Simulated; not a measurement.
How long does HSE06 take for NaCd15S15?

The system is a supercell of composition NaCd15S15 with a charge of +1 per cell. A run at the HSE06 level (31 atoms, 1×1×1 shifted k mesh) needed 2.2 min, on 8 threads of an Arm Neoverse V1, building on an earlier run. Every run below took under five minutes.

Cell: 31 atoms, edges of 8.328, 8.328 and 13.535 Å, angles of 90°, 90° and 120°, 26.22 Å³ per atom. Single points with forces, computed with an electronic-structure code. Settings: a 1×1×1 shifted k mesh; no spin polarisation. Each one ran with 8 threads of an Arm Neoverse V1.

Method  Basis                         Gap (eV)  Largest force (eV/Å)  Wall time  Notes
LDA     PAW (an earlier set), 420 eV  2.69      0.272                 10 s
PBE     PAW (an earlier set), 550 eV  2.86      0.014                 14 s
r²SCAN  PAW (an earlier set), 500 eV  3.14      0.076                 18 s
HSE06   PAW (an earlier set), 420 eV  –         0.104                 2.2 min    started from an earlier run; also populations and analysis of states

No ratio to PBE is drawn for r²SCAN or HSE06, since the runs differ in settings. At one k point in this cell, the results of HSE06 may be off.

The HSE06 run was launched with:
    dft run input.yaml --threads 8 --pin off --max-ram 19783MiB --backend cpu --events-out ev --progress --plain --runs-dir out

Each time is the wall time of a single run on a host shared with other jobs, which makes it rough. The times of the program are those of a development build of December 2026. Gaps lie between the cell's highest filled and lowest empty level on the k mesh. The 1×1×1 mesh is coarse, and a denser one would cost more. Results belong to these settings; their convergence is not shown here.
